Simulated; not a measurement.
What PBE and CCSDT(Q) cost for ZrHO2

ZrHO2 has 4 atoms, and is taken here with a charge of +1 and with spin multiplicity 1. A run at the CCSDT(Q)/def2-SVP level (64 basis functions) took 42 s, on one NVIDIA H100 GPU and 2 threads of an AMD EPYC 7R13 (Zen 3).

Neighbour distances: Zr–O 1.74 to 1.94 Å, Zr–H 1.89 Å. Single points, computed with an electronic-structure code. Settings: def2-SVP (64 functions); unrestricted; core potential.

Method    Energy (hartree)  Correlation energy (hartree)  Wall time  Hardware                                            Notes
PBE       −197.46293        –                             13 s       1 thread, AMD EPYC 7R13 (Zen 3)
revPBE    −197.60306        –                             11 s       1 thread, AMD EPYC 7R13 (Zen 3)
r²SCAN    −197.54264        –                             21 s       1 thread, AMD EPYC 7R13 (Zen 3)
HF        −196.35839        –                             7.5 s      1 thread, AMD EPYC 7R13 (Zen 3)
B3LYP     −197.59636        –                             9.5 s      1 thread, AMD EPYC 7R13 (Zen 3)
PBE0      −197.40649        –                             13 s       1 thread, AMD EPYC 7R13 (Zen 3)
ωB97M-V   −197.43574        –                             59 s       1 thread, AMD EPYC 7R13 (Zen 3)
B2PLYP    −197.30692        –                             20 s       1 thread, AMD EPYC 7R13 (Zen 3)                     6 frozen orbitals
RPA@PBE   −196.99297        −0.75941                      16 s       1 thread, AMD EPYC 7R13 (Zen 3)                     6 frozen orbitals
CCSD(T)   −196.81225        −0.47110                      56 s       1 thread, AMD EPYC 7R13 (Zen 3)                     6 frozen orbitals
CCSDT(Q)  −196.81809        −0.47693                      42 s       1 × NVIDIA H100 + 2 threads, AMD EPYC 7R13 (Zen 3)  6 frozen orbitals

No ratio to PBE is drawn for the higher levels, because of different hardware or searches for a lower state. Some correlated runs don't start from the lowest Hartree–Fock determinant. ⟨S²⟩ of the unrestricted determinant reaches 1.05, against 0.00 for a pure spin state. CCSDT(Q) lies 5.84 millihartree below CCSD(T). The T1 diagnostic reaches 0.059, so coupled cluster is less dependable here than usual.

The CCSDT(Q) run was launched with:
    dft run in.yaml --threads 2 --pin off --events-out ev --progress --plain --max-ram 24576MiB --backend cuda --devices 0, --max-vram 18GiB

Times are wall-clock times, each measured once on a host shared with other jobs, which makes it rough. Other jobs may have used the GPU too. The program was a development build of December 2026, and later builds may differ in speed. Unless noted, its times include a search for a lower state from other starts. Results belong to these settings; their convergence is not shown here.
